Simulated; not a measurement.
# C6H6FS: results and run times by method

C6H6FS (SMILES Cc1[s+]cccc1F) has 14 atoms, and is taken here with a charge of +1 and with spin multiplicity 1. A run at the CCSD(T)/def2-SVP level (146 basis functions) finished in 34 s, on 4 threads of an Arm Neoverse V1. Every run below took under a minute.

Neighbour distances: C–S 1.69 to 1.70 Å, C–F 1.32 Å, C–C 1.38 to 1.49 Å, C–H 1.09 to 1.10 Å. Single points, run with an electronic-structure code. Hardware for each run: 4 threads of an Arm Neoverse V1.
- MP2 (def2-TZVPP, 343 functions; 12 frozen orbitals): 11 s; energy −728.91057 hartree, correlation energy −1.36082 hartree
- CCSD(T) (def2-SVP, 146 functions; 12 frozen orbitals): 34 s; energy −728.21752 hartree, correlation energy −1.19107 hartree

No cost ratio is given, since the runs differ in settings.

Another geometry was used too. Neighbour distances: C–S 1.69 to 1.70 Å, C–F 1.33 Å, C–C 1.37 to 1.48 Å, C–H 1.08 to 1.09 Å. Single point, computed with an electronic-structure code. Settings: def2-SVP (146 functions); no search from other starts. r²SCAN-D4 took 2.2 s on 4 threads of an Arm Neoverse V1. Result: energy −729.43677 hartree.

The CCSD(T)/def2-SVP run was launched with `dft run input.yaml --threads 4 --pin off --max-ram 7830MiB --events-out events.jsonl --progress --plain --runs-dir runs`.

Each time is the wall time of a single run on a host shared with other jobs, which makes it rough. The program was a development build of December 2026, and later builds may differ in speed. Unless noted, its times include a search for a lower state from other starts. Results belong to these settings; their convergence is not shown here.
